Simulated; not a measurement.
Timings for C3H10AlN: PBE, B3LYP and more

C3H10AlN (SMILES [CH3][AlH][CH](C)N) has 15 atoms, and is taken here as neutral and with spin multiplicity 1. A geometry optimisation at the B3LYP-D4/def2-SVP level (124 basis functions) finished in 63 s, on 2 threads of an Intel Xeon 6975P-C (Granite Rapids).

Neighbour distances at the start include: Al–C 1.97 to 2.00 Å, C–N 1.49 Å, C–C 1.56 Å, Al–H 1.62 Å. Geometry optimisations, computed with an electronic-structure code. Settings: def2-SVP (124 functions).

Method    Energy (hartree)  Dipole (D)  Wall time  Hardware
PBE-D4    −416.94163        3.11        35 s       4 threads, Intel Xeon at 2.6 GHz
B3LYP-D4  −417.35787        3.04        63 s       2 threads, Intel Xeon 6975P-C (Granite Rapids)

No cost ratio is given, since the runs differ in hardware and settings.

Another geometry was used too. Neighbour distances include: Al–C 1.99 to 2.04 Å, C–N 1.48 Å, C–C 1.54 Å, Al–H 1.56 Å. Single point, run with an electronic-structure code. Settings: def2-SVP (124 functions); no search from other starts. r²SCAN-D4 took 3.9 s on 2 threads of an Intel Xeon at 2.5 GHz (Skylake/Cascade Lake). Result: energy −417.14978 hartree, HOMO–LUMO gap 2.94 eV.

The B3LYP-D4 run was launched with:
    dft run input.yaml --threads 2 --pin off --max-ram 3072MiB --backend cpu --events-out ev --progress --plain --runs-dir out

Each time is the wall time of a single run on a shared host, where other jobs can slow it. The times of the program are those of a development build of December 2026. Unless noted, its times include a search for a lower state from other starts. The results hold for the settings shown, and need not be converged.
